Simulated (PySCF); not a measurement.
C4H10N: results and run times by method

C4H10N (SMILES C1CC[NH2+]C1) has 15 atoms, and is taken here with a charge of +1 and with spin multiplicity 1. A run at the B2PLYP/pcseg-1 level (120 basis functions) took 45 s in PySCF, on 1 thread of an Intel Xeon at 2.7 GHz.

Neighbour distances: C–N 1.50 Å, C–C 1.52 to 1.53 Å, N–H 1.02 Å, C–H 1.09 Å. Single points, run with PySCF 2.14.0. Each one ran with 1 thread of an Intel Xeon at 2.7 GHz.

Method  Basis                     Energy (hartree)  HOMO–LUMO gap (eV)  Wall time  Notes
SVWN5   STO-3G (35 functions)     −208.48288        11.55               11 s       also forces
HF      def2-SVP (120 functions)  −211.37561        16.94               23 s       also forces
B3LYP   6-31G* (95 functions)     −212.95979        9.92                55 s       Cartesian functions; also forces
PBE0    def2-SVP (120 functions)  −212.55163        10.19               83 s       also forces
TPSSh   def2-SVP (120 functions)  −212.82624        9.22                1.8 min    also forces
B2PLYP  pcseg-1 (120 functions)   −212.65841        –                   45 s       5 frozen orbitals

At the same numerical settings on the same kind of machine, PBE0/def2-SVP took about 3.6 times as long as HF/def2-SVP. No ratio to HF/def2-SVP is drawn for B3LYP/6-31G* or B2PLYP/pcseg-1, since the runs differ in settings.

The B2PLYP/pcseg-1 run was launched with:
    OMP_NUM_THREADS=1 python job.py

Times are wall-clock times, each measured once on a host shared with other jobs, which makes it rough. The results hold for the settings shown, and need not be converged.
